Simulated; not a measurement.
Timings for CuSn4: PBE, CCSD(T) and more

CuSn4 has 5 atoms, and is taken here with a charge of −1 and with spin multiplicity 1. A run at the CCSD(T)/def2-SVPD level (162 basis functions) finished in 78 s, on 4 threads of an Intel Xeon at 2.6 GHz, building on an earlier run. Every run below took under five minutes.

Neighbour distances: Sn–Sn 2.85 to 3.42 Å, Cu–Sn 2.63 Å. Single points, run with an electronic-structure code. Settings: core potential. Hardware for each run: 4 threads of an Intel Xeon at 2.6 GHz.

Method        Basis                       Energy (hartree)  Correlation energy (hartree)  HOMO–LUMO gap (eV)  Wall time  Notes
PBE-D4        def2-TZVPD (272 functions)  −2497.75771       –                             0.80                4.6 s      no search from other starts; started from an earlier run; also forces
revPBE-D4     def2-TZVPD (272 functions)  −2498.08996       –                             0.82                3.8 s      no search from other starts; started from an earlier run
B97M-V        def2-TZVPD (272 functions)  −2497.60632       –                             0.88                14 s       no search from other starts; started from an earlier run
r²SCAN-D4     def2-TZVPD (272 functions)  −2498.28771       –                             0.98                7.0 s      no search from other starts; started from an earlier run
CAM-B3LYP-D4  def2-TZVPD (272 functions)  −2497.97599       –                             3.70                11 s       no search from other starts; started from an earlier run
PBE0-D4       def2-TZVPD (272 functions)  −2497.76057       –                             2.05                10 s       no search from other starts; started from an earlier run
B2PLYP        def2-SVP (135 functions)    −2496.28634       –                             –                   13 s       21 frozen orbitals
MP2           def2-TZVPD (272 functions)  −2494.25497       −1.77286                      –                   13 s       25 frozen orbitals; no search from other starts; started from an earlier run
CCSD(T)       def2-SVPD (162 functions)   −2493.04281       −0.80604                      –                   78 s       25 frozen orbitals; no search from other starts; started from an earlier run

No ratio to PBE-D4/def2-TZVPD is drawn for the higher levels, since the runs differ in settings.

The CCSD(T)/def2-SVPD run was launched with:
    dft run in.yaml --threads 4 --pin off --events-out ev --progress --plain --max-ram 4787MiB

Times are wall-clock times, each measured once on a shared host, where other jobs can slow it. The program was a development build of December 2026, and later builds may differ in speed. Unless noted, its times include a search for a lower state from other starts. The results hold for the settings shown, and need not be converged.
